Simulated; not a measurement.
# What HF and r²SCAN cost for BSnSiH2O

BSnSiH2O (SMILES [SnH]=[Si]1BO1) has 6 atoms, and is taken here as neutral and with spin multiplicity 2. A run at the r²SCAN-D4/def2-SVP level (82 basis functions) took 6.0 s, on 1 thread of an Arm Neoverse V2.

Neighbour distances include: Sn–Si 2.49 Å, Si–O 1.88 Å, B–Si 1.92 Å, B–O 1.30 Å. Single points, computed with an electronic-structure code. Settings: unrestricted. Each run used 1 thread of an Arm Neoverse V2.

| Method | Basis | Energy (hartree) | Wall time | Notes |
| --- | --- | --- | --- | --- |
| r²SCAN-D4 | def2-SVP (82 functions) | −604.87516 | 6.0 s | no search from other starts; core potential |
| HF | STO-3G (48 functions) | −6348.19120 | 5.1 s |  |

No cost ratio is given, since the runs differ in settings.

The r²SCAN-D4/def2-SVP run was launched with `dft run input.yaml --threads 1 --pin off --max-ram 2610MiB --events-out events.jsonl --progress --plain --runs-dir runs`.

Times are wall-clock times, each measured once on a host shared with other jobs, which makes it rough. The times of the program are those of a development build of December 2026. Unless noted, its times include a search for a lower state from other starts. The results hold for the settings shown, and need not be converged.
